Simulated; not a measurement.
# C6H3Cl3: results and run times by method

C6H3Cl3 (SMILES ClC1=CC2C(Cl)=C(Cl)C12) has 12 atoms, and is taken here as neutral and with spin multiplicity 1. A run at the r²SCAN-D4/def2-SVP level (153 basis functions) finished in 2.7 s, on 4 threads of an Arm Neoverse V1. Every run below took under ten seconds.

Neighbour distances: C–Cl 1.69 Å, C–C 1.33 to 1.56 Å, C–H 1.07 to 1.08 Å. Single points, computed with an electronic-structure code. Each run used 4 threads of an Arm Neoverse V1.
- r²SCAN-D4 (def2-SVP, 153 functions; no search from other starts): 2.7 s; energy −1610.10968 hartree
- HF (STO-3G, 60 functions): 0.32 s; energy −1589.77695 hartree

No cost ratio is given, since the runs differ in settings.

The r²SCAN-D4/def2-SVP run was launched with `dft run input.yaml --threads 4 --pin off --max-ram 7830MiB --events-out events.jsonl --progress --plain --runs-dir runs`.

Times are wall-clock times, each measured once on a shared host, where other jobs can slow it. The times of the program are those of a development build of December 2026. Unless noted, its times include a search for a lower state from other starts. Results belong to these settings; their convergence is not shown here.
